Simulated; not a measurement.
# How long does PBE0 take for FeCl3?

FeCl3 has 4 atoms, and is taken here with a charge of −1 and with spin multiplicity 1. A run at the PBE0-D4/def2-TZVPD level (186 basis functions) finished in 7.5 s, on 4 threads of an Intel Xeon Platinum 8559C (Emerald Rapids), building on an earlier run.

Neighbour distances: Fe–Cl 2.10 to 2.11 Å. Single points, computed with an electronic-structure code. Settings: def2-TZVPD (186 functions); no search from other starts; started from an earlier run. Each run used 4 threads of an Intel Xeon Platinum 8559C (Emerald Rapids).

| Method | Energy (hartree) | HOMO–LUMO gap (eV) | Wall time |
| --- | --- | --- | --- |
| PBE-D4 | −2643.74909 | – | 2.0 s |
| r²SCAN-D4 | −2644.42350 | 0.76 | 6.5 s |
| PBE0-D4 | −2643.84056 | 3.91 | 7.5 s |

No ratio to PBE-D4 is drawn for r²SCAN-D4 or PBE0-D4, because of a start from an earlier run. The highest filled level lies above zero in at least one run, where the extra charge is then held only by the finite basis.

The PBE0-D4 run was launched with `dft run in.yaml --threads 4 --pin off --events-out ev --progress --plain --max-ram 3916MiB`.

Times are wall-clock times, each measured once on a shared host, where other jobs can slow it. The times of the program are those of a development build of December 2026. Results belong to these settings; their convergence is not shown here.
